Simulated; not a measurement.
# What r²SCAN and CCSD(T) cost for C5H4BrF

C5H4BrF (SMILES FC1C=CC=C1Br) has 11 atoms, and is taken here as neutral and with spin multiplicity 1. A run at the CCSD(T)/def2-SVP level (136 basis functions) took 25 s, on 4 threads of an Arm Neoverse V2. Every run below took under a minute.

Neighbour distances: C–Br 1.88 Å, C–F 1.37 Å, C–C 1.35 to 1.52 Å, C–H 1.09 to 1.11 Å. Single points, computed with an electronic-structure code. Each run used 4 threads of an Arm Neoverse V2.

| Method | Basis | Energy (hartree) | Correlation energy (hartree) | Wall time | Notes |
| --- | --- | --- | --- | --- | --- |
| MP2 | def2-TZVPP (290 functions) | −2864.89006 | −1.31005 | 8.4 s | 15 frozen orbitals |
| CCSD(T) | def2-SVP (136 functions) | −2864.06386 | −1.13753 | 25 s | 15 frozen orbitals |

No ratio is drawn from the two times, since the runs differ in settings.

Another geometry was used too. Neighbour distances: C–Br 1.87 Å, C–F 1.37 Å, C–C 1.34 to 1.51 Å, C–H 1.07 to 1.10 Å. Single point, computed with an electronic-structure code. Settings: def2-SVP (136 functions); no search from other starts. r²SCAN-D4 took 1.7 s on 4 threads of an Arm Neoverse V2. Result: energy −2866.18700 hartree.

The CCSD(T)/def2-SVP run was launched with `dft run input.yaml --threads 4 --pin off --max-ram 7830MiB --events-out events.jsonl --progress --plain --runs-dir runs`.

Times are wall-clock times, each measured once on a shared host, where other jobs can slow it. The program was a development build of December 2026, and later builds may differ in speed. Unless noted, its times include a search for a lower state from other starts. The results hold for the settings shown, and need not be converged.
